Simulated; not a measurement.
How long does CCSD(T) take for Si2NH5O2?

Si2NH5O2 has 10 atoms, and is taken here as neutral and with spin multiplicity 1. A run at the CCSD(T)/def2-TZVPP level (247 basis functions) finished in 75 s, on 4 threads of an Intel Xeon Platinum 8259CL (Cascade Lake).

Neighbour distances include: Si–O 1.64 to 1.67 Å, Si–N 1.72 to 1.73 Å, Si–H 1.48 to 1.49 Å, O–H 0.96 Å. Single points, run with an electronic-structure code. Each run used 4 threads of an Intel Xeon Platinum 8259CL (Cascade Lake).

Method     Basis                       Energy (hartree)  Correlation energy (hartree)  HOMO–LUMO gap (eV)  Dipole (D)  Wall time  Notes
PBE-D4     def2-TZVPP (247 functions)  −786.91686        –                             3.79                1.74        2.2 s      also forces
r²SCAN-D4  def2-TZVPP (247 functions)  −787.28149        –                             4.11                1.76        3.8 s      also forces
PBE0-D4    def2-TZVPP (247 functions)  −786.97258        –                             5.74                –           2.5 s
ωB97M-V    def2-TZVPP (247 functions)  −787.33973        –                             9.84                1.83        9.0 s      also forces
ωB97X-V    def2-TZVPP (247 functions)  −787.27425        –                             10.11               –           6.5 s
B2PLYP     def2-TZVPP (247 functions)  −787.06405        –                             –                   –           4.9 s      13 frozen orbitals
MP2        def2-QZVPP (461 functions)  −786.22220        −0.98610                      –                   –           18 s       13 frozen orbitals
CCSD(T)    def2-TZVPP (247 functions)  −786.18928        −0.98204                      –                   –           75 s       13 frozen orbitals

With matching settings and hardware, r²SCAN-D4/def2-TZVPP took about 1.7 times as long as PBE-D4/def2-TZVPP, and ωB97M-V/def2-TZVPP about 4.1 times. No ratio to PBE-D4/def2-TZVPP is drawn for the other higher levels, since the runs differ in settings.

The CCSD(T)/def2-TZVPP run was launched with:
    dft run in.yaml --threads 4 --pin off --events-out ev --progress --plain --max-ram 10444MiB

Each time is the wall time of a single run on a host shared with other jobs, which makes it rough. The program was a development build of December 2026, and later builds may differ in speed. Unless noted, its times include a search for a lower state from other starts. Results belong to these settings; their convergence is not shown here.
